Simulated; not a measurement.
# The cost of calculations on C6H9NO

C6H9NO (SMILES CC1(C#N)CCCO1) has 17 atoms, and is taken here as neutral and with spin multiplicity 1. A run at the CCSD(T)/def2-SVP level (157 basis functions) finished in 2.7 min, on 2 threads of an Intel Xeon at 2.5 GHz (Skylake/Cascade Lake). Every run below took under five minutes.

Neighbour distances: C–O 1.42 to 1.43 Å, C–N 1.16 Å, C–C 1.49 to 1.54 Å, C–H 1.10 Å. Single points, computed with an electronic-structure code. Hardware for each run: 2 threads of an Intel Xeon at 2.5 GHz (Skylake/Cascade Lake).

| Method | Basis | Energy (hartree) | Correlation energy (hartree) | HOMO–LUMO gap (eV) | Dipole (D) | Wall time | Notes |
| --- | --- | --- | --- | --- | --- | --- | --- |
| PBE0 | def2-SVPD (235 functions) | −363.33782 | – | 8.45 | 4.24 | 20 s | also forces |
| MP2 | def2-TZVPP (374 functions) | −363.29823 | −1.41739 | – | – | 58 s | 8 frozen orbitals |
| CCSD(T) | def2-SVP (157 functions) | −362.73257 | −1.26138 | – | – | 2.7 min | 8 frozen orbitals |

No ratio to PBE0/def2-SVPD is drawn for MP2/def2-TZVPP or CCSD(T)/def2-SVP, since the runs differ in settings.

Another geometry was used too. Neighbour distances: C–O 1.41 to 1.43 Å, C–N 1.14 Å, C–C 1.46 to 1.55 Å, C–H 1.09 to 1.10 Å. Single point, run with an electronic-structure code. Settings: def2-SVP (157 functions); no search from other starts. r²SCAN-D4 took 7.2 s on 2 threads of an Intel Xeon at 2.5 GHz (Skylake/Cascade Lake). Result: energy −363.52298 hartree, HOMO–LUMO gap 6.55 eV.

The CCSD(T)/def2-SVP run was launched with `dft run input.yaml --threads 2 --pin off --max-ram 5220MiB --events-out events.jsonl --progress --plain --runs-dir runs`.

Times are wall-clock times, each measured once on a host shared with other jobs, which makes it rough. The times of the program are those of a development build of December 2026. Unless noted, its times include a search for a lower state from other starts. The results hold for the settings shown, and need not be converged.
